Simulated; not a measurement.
The cost of calculations on Ti3Ta5

The system is a crystal of composition Ti3Ta5. A run at the r²SCAN level (8 atoms, 10×10×4 k mesh) took 74 s, on 1 thread of an Intel Xeon Platinum 8259CL (Cascade Lake). Every run below took under five minutes.

Cell: 8 atoms, space group P4/mmm, edges of 3.305, 3.305 and 13.125 Å, angles of 90°, 17.92 Å³ per atom. Single points with forces and stress, computed with an electronic-structure code. Settings: no spin polarisation. Each one ran with 1 thread of an Intel Xeon Platinum 8259CL (Cascade Lake).

Method  Basis        k mesh   Gap (eV)  Pressure (GPa)  Largest force (eV/Å)  Wall time
PBE     PAW, 420 eV  6×6×2    none      −0.1            0.055                 8.5 s
r²SCAN  PAW, 500 eV  10×10×4  none      −1.9            0.114                 74 s

No ratio is drawn from the two times, since the runs differ in settings.

The r²SCAN run was launched with:
    dft run input.yaml --threads 1 --pin off --max-ram 2560MiB --backend cpu --events-out ev --progress --plain --runs-dir out

Times are wall-clock times, each measured once on a shared host, where other jobs can slow it. The times of the program are those of a development build of December 2026. The results hold for the settings shown, and need not be converged.
